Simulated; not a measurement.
# Timings for AlNH5Br: PBE and r²SCAN

AlNH5Br has 8 atoms, and is taken here as neutral and with spin multiplicity 1. A geometry optimisation at the r²SCAN-D4/def2-SVP level (89 basis functions) needed 36 s, on 2 threads of an Arm Neoverse V1. Every run below took under a minute.

Neighbour distances at the start include: Al–Br 2.37 Å, Al–N 1.76 Å, Al–H 1.58 Å, N–H 1.02 Å. No bond of normal length joins AlNH3Br and H2, which come within 2.51 Å. Geometry optimisation, run with an electronic-structure code. Settings: def2-SVP (89 functions). r²SCAN-D4 took 36 s on 2 threads of an Arm Neoverse V1. Result: energy −2873.91503 hartree, dipole 2.47 D.

Neighbour distances at the start include: Al–Br 2.38 Å, Al–N 1.78 Å, Al–H 1.58 Å, N–H 1.02 Å. No bond of normal length joins AlNH3Br and H2, which come within 2.51 Å. Geometry optimisation, computed with an electronic-structure code. Settings: def2-SVPD (125 functions). PBE-D4 took 12 s on 4 threads of an Intel Xeon Platinum 8488C (Sapphire Rapids). Result: energy −2873.39480 hartree, dipole 2.23 D.

The r²SCAN-D4/def2-SVP run was launched with `dft run input.yaml --threads 2 --pin off --max-ram 3072MiB --backend cpu --events-out ev --progress --plain --runs-dir out`.

Times are wall-clock times, each measured once on a host shared with other jobs, which makes it rough. The program was a development build of December 2026, and later builds may differ in speed. Unless noted, its times include a search for a lower state from other starts. Results belong to these settings; their convergence is not shown here.
